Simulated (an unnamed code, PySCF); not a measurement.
# Timings for CH11NSi3: r²SCAN and more

CH11NSi3 (SMILES C[SiH2][SiH2]N[SiH3]) has 16 atoms, and is taken here as neutral and with spin multiplicity 1.

Neighbour distances include: Si–Si 2.31 Å, Si–N 1.73 to 1.74 Å, Si–C 1.90 Å, Si–H 1.46 to 1.48 Å. Single points, run with the unnamed code. Hardware for each run: 2 threads of an AMD EPYC (Zen 3).

| Method | Basis | Energy (hartree) | Wall time | Notes |
| --- | --- | --- | --- | --- |
| r²SCAN-D4 | def2-SVP (137 functions) | −967.50275 | 7.8 s | no search from other starts |
| HF | STO-3G (48 functions) | −954.42587 | 1.3 s |  |

No ratio is drawn from the two times, since the runs differ in settings.

Neighbour distances include: Si–Si 2.31 Å, Si–N 1.73 to 1.74 Å, Si–C 1.90 Å, Si–H 1.46 to 1.48 Å. NMR calculation with field gradients, run with PySCF 2.14.0 (with in-house routines). Settings: pcSseg-1 (161 functions); density fitting; PBE0. Result: mean C shielding 197.9 ppm, mean H shielding 28.78 ppm, HOMO–LUMO gap 6.71 eV.

The r²SCAN-D4/def2-SVP run was launched with `dft run input.yaml --threads 2 --pin off --max-ram 4350MiB --events-out events.jsonl --progress --plain --runs-dir runs`.

Each time is the wall time of a single run on a host shared with other jobs, which makes it rough. The unnamed code was a development build of December 2026, and later builds may differ in speed. Unless noted, its times include a search for a lower state from other starts. The results hold for the settings shown, and need not be converged.
